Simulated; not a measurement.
# How long does r²SCAN take for CH2GaMgN?

CH2GaMgN (SMILES [CH2]1[N-][Ga+][Mg]1) has 6 atoms, and is taken here as neutral and with spin multiplicity 1. A run at the r²SCAN-D4/def2-SVP level (88 basis functions) took 3.3 s, on 2 threads of an Intel Xeon at 2.5 GHz (Skylake/Cascade Lake).

Neighbour distances include: Mg–Ga 2.70 Å, Ga–N 1.87 Å, Mg–C 2.44 Å, C–N 1.28 Å. Single points, computed with an electronic-structure code. Each one ran with 2 threads of an Intel Xeon at 2.5 GHz (Skylake/Cascade Lake).

| Method | Basis | Energy (hartree) | HOMO–LUMO gap (eV) | Wall time | Notes |
| --- | --- | --- | --- | --- | --- |
| r²SCAN-D4 | def2-SVP (88 functions) | −2218.45607 | 2.37 | 3.3 s | no search from other starts |
| HF | STO-3G (39 functions) | −2190.12949 | – | 3.6 s |  |

No cost ratio is given, since the runs differ in settings.

The r²SCAN-D4/def2-SVP run was launched with `dft run input.yaml --threads 2 --pin off --max-ram 4350MiB --events-out events.jsonl --progress --plain --runs-dir runs`.

Each time is the wall time of a single run on a shared host, where other jobs can slow it. The times of the program are those of a development build of December 2026. Unless noted, its times include a search for a lower state from other starts. The results hold for the settings shown, and need not be converged.
